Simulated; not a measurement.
# Si2H5SF: results and run times by method

Si2H5SF (SMILES F[SiH]([SiH3])S) has 9 atoms, and is taken here as neutral and with spin multiplicity 1. A run at the CCSD(T)/def2-TZVPP level (227 basis functions) needed 69 s, on 2 threads of an Intel Xeon at 2.8 GHz.

Neighbour distances include: Si–S 2.12 Å, Si–Si 2.34 Å, Si–F 1.60 Å, S–H 1.34 Å. Single points, computed with an electronic-structure code. Each one ran with 2 threads of an Intel Xeon at 2.8 GHz.

| Method | Basis | Energy (hartree) | Correlation energy (hartree) | HOMO–LUMO gap (eV) | Dipole (D) | Wall time | Notes |
| --- | --- | --- | --- | --- | --- | --- | --- |
| LDA | def2-TZVPP (227 functions) | −1075.82669 | – | 5.30 | – | 1.5 s |  |
| BLYP-D4 | def2-TZVPP (227 functions) | −1080.18398 | – | 5.39 | – | 2.3 s |  |
| B97M-V | def2-TZVPP (227 functions) | −1079.90851 | – | 5.87 | – | 8.5 s |  |
| r²SCAN-D4 | def2-TZVPP (227 functions) | −1080.07260 | – | 5.93 | 1.34 | 5.5 s | also forces |
| HSE06-D4 | def2-TZVPP (227 functions) | −1079.69219 | – | 6.65 | – | 4.2 s |  |
| LC-ωPBE | def2-TZVPP (227 functions) | −1079.84415 | – | 12.26 | – | 3.1 s |  |
| PBE0-D4 | def2-TZVPP (227 functions) | −1079.71765 | – | 7.42 | – | 3.6 s |  |
| PBE-QIDH | def2-TZVPP (227 functions) | −1079.44484 | – | – | – | 6.0 s | 16 frozen orbitals |
| MP2 | def2-QZVPP (417 functions) | −1078.68892 | −0.73494 | – | – | 20 s | 16 frozen orbitals |
| RPA@PBE | def2-TZVPP (227 functions) | −1079.02337 | −1.16595 | – | – | 4.7 s | 16 frozen orbitals |
| CCSD(T) | def2-TZVPP (227 functions) | −1078.67455 | −0.75492 | – | – | 69 s | 16 frozen orbitals |

On like hardware and at like settings, PBE-QIDH/def2-TZVPP took about 4.0 times as long as LDA/def2-TZVPP, RPA@PBE/def2-TZVPP about 3.1 times and CCSD(T)/def2-TZVPP about 46 times. No ratio to LDA/def2-TZVPP is drawn for r²SCAN-D4/def2-TZVPP or MP2/def2-QZVPP, since the runs differ in settings.

The CCSD(T)/def2-TZVPP run was launched with `dft run in.yaml --threads 2 --pin off --events-out ev --progress --plain --max-ram 4352MiB`.

Each time is the wall time of a single run on a shared host, where other jobs can slow it. The program was a development build of December 2026, and later builds may differ in speed. Unless noted, its times include a search for a lower state from other starts. Results belong to these settings; their convergence is not shown here.
